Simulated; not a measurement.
# How long does HSE06 take for Si128C127?

The system is a supercell of composition Si128C127 with a charge of −2 per cell. A run at the HSE06 level (255 atoms, 1×1×1 shifted k mesh) needed 2.6 min, on one NVIDIA GB300 GPU and 32 threads of an Arm Neoverse V2. Every run below took under five minutes.

Cell: 255 atoms, edges of 12.312, 10.663 and 20.152 Å, angles of 90°, 10.37 Å³ per atom. Single points with forces, populations and analysis of states, run with an electronic-structure code. Settings: a 1×1×1 shifted k mesh; no spin polarisation; symmetry off.

| Method | Basis | Gap (eV) | Largest force (eV/Å) | Wall time | Hardware |
| --- | --- | --- | --- | --- | --- |
| PBE | PAW, 420 eV | 0.86 | 0.165 | 17 s | 1 × NVIDIA H100 + 4 threads, AMD EPYC 7R13 (Zen 3) |
| r²SCAN | PAW, 500 eV | 1.09 | 0.462 | 25 s | 1 × NVIDIA H100 + 4 threads, AMD EPYC 7R13 (Zen 3) |
| HSE06 | PAW, 420 eV | 1.51 | 0.331 | 2.6 min | 1 × NVIDIA GB300 + 32 threads, Arm Neoverse V2 |

No ratio to PBE is drawn for r²SCAN or HSE06, since the runs differ in hardware or settings. From PBE to HSE06 the gap goes from 0.86 to 1.51 eV.

The HSE06 run was launched with `dft run in.yaml --threads 32 --pin off --max-ram 171000MiB --runs-dir r --events-out ev --progress --plain --backend cuda --devices 0,`.

Each time is the wall time of a single run on a shared host, where other jobs can slow it. Other jobs may have used the GPU too. The program was a development build of December 2026, and later builds may differ in speed. Gaps lie between the cell's highest filled and lowest empty level on the k mesh. The results hold for the settings shown, and need not be converged.
